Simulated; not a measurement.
# How long does CCSD(T) take for C3H7FO4S?

C3H7FO4S (SMILES COC(F)CS(=O)(=O)O) has 16 atoms, and is taken here as neutral and with spin multiplicity 1. A run at the CCSD(T)/def2-SVP level (165 basis functions) finished in 93 s, on 4 threads of an Arm Neoverse V1. Every run below took under five minutes.

Neighbour distances include: S–O 1.47 to 1.66 Å, C–S 1.81 Å, C–F 1.40 Å, C–O 1.37 to 1.42 Å. Single points, computed with an electronic-structure code. Hardware for each run: 4 threads of an Arm Neoverse V1.
- MP2 (def2-TZVPP, 388 functions; 13 frozen orbitals): 15 s; energy −916.18860 hartree, correlation energy −1.90528 hartree
- CCSD(T) (def2-SVP, 165 functions; 13 frozen orbitals): 93 s; energy −915.03667 hartree, correlation energy −1.58367 hartree

No ratio is drawn from the two times, since the runs differ in settings.

Another geometry was used too. Neighbour distances include: S–O 1.42 to 1.62 Å, C–S 1.81 Å, C–F 1.39 Å, C–O 1.37 to 1.42 Å. Single point, computed with an electronic-structure code. Settings: def2-SVP (165 functions); no search from other starts. r²SCAN-D4 took 2.6 s on 4 threads of an Arm Neoverse V1. Result: energy −916.58325 hartree.

The CCSD(T)/def2-SVP run was launched with `dft run input.yaml --threads 4 --pin off --max-ram 7830MiB --events-out events.jsonl --progress --plain --runs-dir runs`.

Each time is the wall time of a single run on a shared host, where other jobs can slow it. The program was a development build of December 2026, and later builds may differ in speed. Unless noted, its times include a search for a lower state from other starts. Results belong to these settings; their convergence is not shown here.
